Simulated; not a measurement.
What PBE and MP2 cost for C3CoNO3S

C3CoNO3S has 9 atoms, and is taken here as neutral and with spin multiplicity 3, which need not be its ground state. A run at the MP2/def2-TZVP level (299 basis functions) needed 44 s, on 4 threads of an Arm Neoverse V2, building on an earlier run.

Neighbour distances include: Co–N 1.82 Å, Co–C 1.79 to 1.87 Å, C–S 1.54 Å, N–O 1.16 Å. Single points, run with an electronic-structure code. Settings: unrestricted; no search from other starts. Hardware for each run: 4 threads of an Arm Neoverse V2.

Method     Basis                      Energy (hartree)  Correlation energy (hartree)  Wall time  Notes
BLYP-D4    def2-TZVP (299 functions)  −2175.95645       –                             8.0 s      started from an earlier run
PBE-D4     def2-TZVP (299 functions)  −2175.09432       –                             7.5 s      started from an earlier run
r²SCAN-D4  def2-TZVP (299 functions)  −2175.64952       –                             20 s       started from an earlier run
HF         STO-3G (62 functions)      −2146.77978       –                             3.4 s
PBE0-D4    def2-TZVP (299 functions)  −2175.02643       –                             28 s       started from an earlier run
PBE-QIDH   def2-TZVP (299 functions)  −2174.66254       –                             39 s       17 frozen orbitals; started from an earlier run
MP2        def2-TZVP (299 functions)  −2173.59505       −2.03494                      44 s       17 frozen orbitals; started from an earlier run

No ratio to PBE-D4/def2-TZVP is drawn for the higher levels, because of a start from an earlier run. ⟨S²⟩ of the unrestricted determinant reaches 4.81, against 2.00 for a pure spin state.

The MP2/def2-TZVP run was launched with:
    dft run in.yaml --threads 4 --pin off --events-out ev --progress --plain --max-ram 4787MiB

Times are wall-clock times, each measured once on a host shared with other jobs, which makes it rough. The program was a development build of December 2026, and later builds may differ in speed. Results belong to these settings; their convergence is not shown here.
